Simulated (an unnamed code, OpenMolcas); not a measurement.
# What r²SCAN and CCSD(T) cost for SiH2OClF

SiH2OClF (SMILES O[SiH](F)Cl) has 6 atoms, and is taken here as neutral and with spin multiplicity 1. A run at the CCSD(T)/def2-TZVP level (148 basis functions) took 34 s in the unnamed code, on 2 threads of an Intel Xeon at 2.5 GHz (Skylake/Cascade Lake).

Neighbour distances include: Si–Cl 2.00 Å, Si–F 1.61 Å, Si–O 1.61 Å, Si–H 1.44 Å. Single points, run with OpenMolcas 26.06. Hardware for each run: 1 thread of an Arm Neoverse V1.

| Method | Basis | Energy (hartree) | Correlation energy (hartree) | HOMO–LUMO gap (eV) | Dipole (D) | Notes |
| --- | --- | --- | --- | --- | --- | --- |
| HF | def2-SVP (74 functions) | −923.68491 | – | 17.71 | 1.26 | also forces |
| B3LYP | 6-31G* (72 functions) | −926.10647 | – | 9.98 | 1.25 | Cartesian functions; also forces |
| PBE0 | def2-SVP (74 functions) | −925.29357 | – | 10.71 | 1.27 | also forces |
| B2PLYP | cc-pVDZ (74 functions) | −925.70816 | – | – | – | 12 frozen orbitals |
| MP2 | LANL2DZ (38 functions) | −194.32935 | −0.31145 | – | – | 2 frozen orbitals; core potential; also forces |

Another geometry was used too. Neighbour distances include: Si–Cl 2.06 Å, Si–F 1.61 Å, Si–O 1.63 Å, Si–H 1.46 Å. Single points, computed with the unnamed code. Each one ran with 2 threads of an Intel Xeon at 2.5 GHz (Skylake/Cascade Lake).

| Method | Basis | Energy (hartree) | Correlation energy (hartree) | HOMO–LUMO gap (eV) | Dipole (D) | Wall time | Notes |
| --- | --- | --- | --- | --- | --- | --- | --- |
| PBE0 | def2-TZVPD (187 functions) | −925.79402 | – | 9.33 | 1.17 | 8.1 s | also forces |
| CCSD(T) | def2-TZVP (148 functions) | −925.02558 | −0.83892 | – | – | 34 s | 12 frozen orbitals |

No ratio is drawn from the two times, since the runs differ in settings.

Neighbour distances at the start include: Si–Cl 2.13 Å, Si–F 1.59 Å, Si–O 1.68 Å, Si–H 1.46 Å. Geometry optimisation, run with the unnamed code. Settings: def2-mTZVP (93 functions). r²SCAN-D4 took 27 s on 2 threads of an Arm Neoverse V2. Result: energy −926.08231 hartree, dipole 1.25 D.

The CCSD(T)/def2-TZVP run was launched with `dft run input.yaml --threads 2 --pin off --max-ram 4350MiB --events-out events.jsonl --progress --plain --runs-dir runs`.

Times are wall-clock times, each measured once on a shared host, where other jobs can slow it. The times of the unnamed code are those of a development build of December 2026. Unless noted, its times include a search for a lower state from other starts. Results belong to these settings; their convergence is not shown here.
